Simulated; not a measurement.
# The cost of calculations on C2H8Ge2

C2H8Ge2 (SMILES C[CH2][GeH2][GeH]) has 12 atoms, and is taken here as neutral and with spin multiplicity 1. A run at the r²SCAN-D4/def2-SVP level (132 basis functions) finished in 1.4 s, on 2 threads of an Intel Xeon 6975P-C (Granite Rapids).

Neighbour distances include: Ge–Ge 2.48 Å, Ge–C 2.01 Å, C–C 1.52 Å, Ge–H 1.53 to 1.61 Å. Single points, run with an electronic-structure code. Each one ran with 2 threads of an Intel Xeon 6975P-C (Granite Rapids).

| Method | Basis | Energy (hartree) | Wall time | Notes |
| --- | --- | --- | --- | --- |
| r²SCAN-D4 | def2-SVP (132 functions) | −4234.34142 | 1.4 s | no search from other starts |
| HF | STO-3G (54 functions) | −4182.94217 | 0.24 s |  |

No cost ratio is given, since the runs differ in settings.

The r²SCAN-D4/def2-SVP run was launched with `dft run input.yaml --threads 2 --pin off --max-ram 4350MiB --events-out events.jsonl --progress --plain --runs-dir runs`.

Times are wall-clock times, each measured once on a shared host, where other jobs can slow it. The program was a development build of December 2026, and later builds may differ in speed. Unless noted, its times include a search for a lower state from other starts. The results hold for the settings shown, and need not be converged.
